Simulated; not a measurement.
W3: results and run times by method

W3 has 3 atoms, and is taken here as neutral and with spin multiplicity 1. A run at the RPA@PBE/def2-TZVP level (120 basis functions) needed 5.0 s, on 4 threads of an Arm Neoverse V2, building on an earlier run. Every run below took under a minute.

Neighbour distances: W–W 2.24 to 2.42 Å. Single points, run with an electronic-structure code. Settings: def2-TZVP (120 functions); no search from other starts; core potential; started from an earlier run. Hardware for each run: 4 threads of an Arm Neoverse V2.

Method      Energy (hartree)  Correlation energy (hartree)  HOMO–LUMO gap (eV)  Wall time  Notes
PBE-D4      −201.25457        –                             0.22                1.6 s
revPBE-D4   −201.34992        –                             0.24                1.5 s
r²SCAN-D4   −201.18113        –                             0.39                2.9 s
BHLYP-D4    −200.59914        –                             2.57                3.6 s
r²SCANh-D4  −201.09240        –                             0.86                3.7 s
ωB97M-V     −200.71850        –                             4.65                26 s
PBE-QIDH    −200.74671        –                             –                   4.4 s      no frozen orbitals
MP2         −200.20024        −1.42468                      –                   5.5 s      no frozen orbitals
RPA@PBE     −200.40618        −1.70318                      –                   5.0 s      no frozen orbitals

No ratio to PBE-D4 is drawn for the higher levels, because of a start from an earlier run.

The RPA@PBE run was launched with:
    dft run in.yaml --threads 4 --pin off --events-out ev --progress --plain --max-ram 3916MiB

Each time is the wall time of a single run on a shared host, where other jobs can slow it. The program was a development build of December 2026, and later builds may differ in speed. Results belong to these settings; their convergence is not shown here.
